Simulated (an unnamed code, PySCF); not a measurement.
# What LDA and CCSD(T) cost for Si2H4O2ClF

Si2H4O2ClF (SMILES O[SiH](F)O[SiH2]Cl) has 10 atoms, and is taken here as neutral and with spin multiplicity 1. A run at the CCSD(T)/def2-TZVPP level (275 basis functions) finished in 79 s in the unnamed code, on 4 threads of an AMD EPYC 9R05.

Neighbour distances include: Si–Cl 2.06 Å, Si–F 1.59 Å, Si–O 1.62 to 1.63 Å, Si–H 1.46 to 1.48 Å. Single points, run with the unnamed code. Each run used 4 threads of an AMD EPYC 9R05.

| Method | Basis | Energy (hartree) | Correlation energy (hartree) | HOMO–LUMO gap (eV) | Dipole (D) | Wall time | Notes |
| --- | --- | --- | --- | --- | --- | --- | --- |
| LDA | def2-TZVPP (275 functions) | −1286.78375 | – | 6.79 | – | 0.65 s |  |
| BLYP-D4 | def2-TZVPP (275 functions) | −1292.28658 | – | 7.03 | – | 0.90 s |  |
| B97M-V | def2-TZVPP (275 functions) | −1291.96331 | – | 7.68 | – | 2.8 s |  |
| r²SCAN-D4 | def2-TZVPP (275 functions) | −1292.12124 | – | 7.80 | 1.45 | 1.8 s | also forces |
| HSE06-D4 | def2-TZVPP (275 functions) | −1291.63295 | – | 8.53 | – | 1.9 s |  |
| PBE0-D4 | def2-TZVPP (275 functions) | −1291.66489 | – | 9.31 | – | 1.6 s |  |
| ωB97X-V | def2-TZVPP (275 functions) | −1292.06822 | – | 13.80 | – | 3.3 s |  |
| B2PLYP | def2-TZVPP (275 functions) | −1291.80119 | – | – | – | 2.5 s | 18 frozen orbitals |
| MP2 | def2-QZVPP (501 functions) | −1290.60266 | −1.24579 | – | – | 9.0 s | 18 frozen orbitals |
| RPA@PBE | def2-TZVPP (275 functions) | −1291.04343 | −1.81321 | – | – | 2.4 s | 18 frozen orbitals |
| CCSD(T) | def2-TZVPP (275 functions) | −1290.53540 | −1.22318 | – | – | 79 s | 18 frozen orbitals |

On like hardware and at like settings, B2PLYP/def2-TZVPP took about 0.88 times as long as B97M-V/def2-TZVPP, RPA@PBE/def2-TZVPP about 0.84 times and CCSD(T)/def2-TZVPP about 28 times. A ratio under one can come from fewer iterations or a quieter host. No ratio to B97M-V/def2-TZVPP is drawn for MP2/def2-QZVPP, since the runs differ in settings.

Neighbour distances include: Si–Cl 2.06 Å, Si–F 1.59 Å, Si–O 1.62 to 1.63 Å, Si–H 1.46 to 1.48 Å. Single points, run with PySCF 2.14.0.

| Method | Basis | Energy (hartree) | Correlation energy (hartree) | HOMO–LUMO gap (eV) | Dipole (D) | Hardware | Notes |
| --- | --- | --- | --- | --- | --- | --- | --- |
| BP86 | aug-cc-pVDZ (186 functions) | −1292.23625 | – | 6.86 | 1.50 | 1 thread, Intel Xeon at 2.5 GHz (Skylake/Cascade Lake) | also forces |
| HF | def2-SVP (116 functions) | −1288.60137 | – | 16.72 | 1.85 | 1 thread, Intel Xeon at 2.5 GHz (Skylake/Cascade Lake) | also forces |
| CAM-B3LYP | def2-SVP (116 functions) | −1291.56293 | – | 12.22 | 1.60 | 1 thread, Intel Xeon at 2.7 GHz |  |
| B2PLYP | def2-SVP (116 functions) | −1291.00621 | – | – | – | 1 thread, Intel Xeon at 2.7 GHz | 18 frozen orbitals |
| MP2 | cc-pVDZ (116 functions) | −1289.99686 | −0.87408 | – | – | 1 thread, Intel Xeon at 2.5 GHz (Skylake/Cascade Lake) | 18 frozen orbitals; also forces |
| CCSD | 3-21G (74 functions) | −1282.99445 | −0.51522 | – | – | 1 thread, Intel Xeon at 2.5 GHz (Skylake/Cascade Lake) | 18 frozen orbitals |

The CCSD(T)/def2-TZVPP run was launched with `dft run in.yaml --threads 4 --pin off --events-out ev --progress --plain --max-ram 10444MiB`.

Times are wall-clock times, each measured once on a shared host, where other jobs can slow it. The times of the unnamed code are those of a development build of December 2026. Unless noted, its times include a search for a lower state from other starts. The results hold for the settings shown, and need not be converged.
